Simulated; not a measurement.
# Timings for PHTeO: HF and r²SCAN

PHTeO (SMILES o1[pH][te]1) has 4 atoms, and is taken here as neutral and with spin multiplicity 1. A run at the r²SCAN-D4/def2-SVP level (63 basis functions) needed 1.8 s, on 1 thread of an Arm Neoverse V1. Every run below took under ten seconds.

Neighbour distances: P–Te 2.41 Å, Te–O 2.10 Å, P–O 1.60 Å, P–H 1.42 Å. Single points, computed with an electronic-structure code. Each run used 1 thread of an Arm Neoverse V1.
- r²SCAN-D4 (def2-SVP, 63 functions; no search from other starts; core potential): 1.8 s; energy −685.03072 hartree
- HF (STO-3G, 42 functions): 0.42 s; energy −6958.41671 hartree

No ratio is drawn from the two times, since the runs differ in settings.

The r²SCAN-D4/def2-SVP run was launched with `dft run input.yaml --threads 1 --pin off --max-ram 2610MiB --events-out events.jsonl --progress --plain --runs-dir runs`.

Times are wall-clock times, each measured once on a shared host, where other jobs can slow it. The times of the program are those of a development build of December 2026. Unless noted, its times include a search for a lower state from other starts. Results belong to these settings; their convergence is not shown here.
